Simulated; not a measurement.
# LiSi7O15: results and run times by method

The system is a supercell of composition LiSi7O15 with a charge of −1 per cell. A run at the HSE06 level (23 atoms, 1×1×1 shifted k mesh) finished in 11 s, on 8 threads of an Intel Xeon at 2.7 GHz, building on an earlier run. Every run below took under a minute.

Cell: 23 atoms, edges of 8.726, 8.726 and 7.186 Å, angles of 65.7°, 65.7° and 48.6°, 15.93 Å³ per atom. Single points with forces, computed with an electronic-structure code. Settings: a 1×1×1 shifted k mesh; no spin polarisation. Hardware for each run: 8 threads of an Intel Xeon at 2.7 GHz.
- LDA (plane waves to 420 eV with PAW (an earlier set)): 2.9 s; gap 4.06 eV, largest force 0.793 eV/Å
- PBE (plane waves to 550 eV with PAW (an earlier set)): 3.6 s; gap 4.20 eV, largest force 0.018 eV/Å
- r²SCAN (plane waves to 500 eV with PAW (an earlier set)): 4.6 s; gap 4.80 eV, largest force 0.666 eV/Å
- HSE06 (plane waves to 420 eV with PAW (an earlier set); started from an earlier run; also populations and analysis of states): 11 s; gap 5.88 eV, largest force 0.802 eV/Å

No ratio to PBE is drawn for r²SCAN or HSE06, since the runs differ in settings. From LDA to HSE06 the gap goes from 4.06 to 5.88 eV.

The HSE06 run was launched with `dft run input.yaml --threads 8 --pin off --max-ram 19783MiB --backend cpu --events-out ev --progress --plain --runs-dir out`.

Times are wall-clock times, each measured once on a host shared with other jobs, which makes it rough. The program was a development build of December 2026, and later builds may differ in speed. Gaps lie between the cell's highest filled and lowest empty level on the k mesh. The 1×1×1 mesh is coarse, and a denser one would cost more. Results belong to these settings; their convergence is not shown here.
